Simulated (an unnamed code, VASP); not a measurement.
The cost of calculations on BaTiN3

The system is a crystal of composition BaTiN3. A relaxation of cell and atoms at the r²SCAN+U level (5 atoms, 10×10×10 k mesh) took 4.8 min in VASP, with 4 MPI ranks on an Intel Xeon Platinum 8375C (Ice Lake).

Starting cell: 5 atoms, space group Pm-3m, edges of 4.073 Å, angles of 90°, 13.51 Å³ per atom. Relaxation of cell and atoms, run with VASP 6.6.1. Settings: plane waves to 660 eV with PAW (Ba_sv, N, Ti_sv); a 10×10×10 k mesh; no spin polarisation. r²SCAN+U (U = 4 eV on Ti) took 4.8 min with 4 MPI ranks on an Intel Xeon Platinum 8375C (Ice Lake). Result: relaxed volume 14.24 Å³/atom, no gap.

The time of r²SCAN+U includes a first relaxation with PBE, which took 54 s.

Starting cell: 5 atoms, space group Pm-3m, edges of 4.098 Å, angles of 90°, 13.76 Å³ per atom. Relaxation of cell and atoms, run with the unnamed code. Settings: plane waves to 420 eV with PAW; a 10×10×10 k mesh; no spin polarisation; PBE+U (U = 4 eV on Ti). Result: relaxed volume 14.07 Å³/atom, no gap.

Each step of the r²SCAN+U run was launched with:
    mpirun -np 4 vasp_std > vasp.out

Times are wall-clock times, each measured once on a host shared with other jobs, which makes it rough. The results hold for the settings shown, and need not be converged.
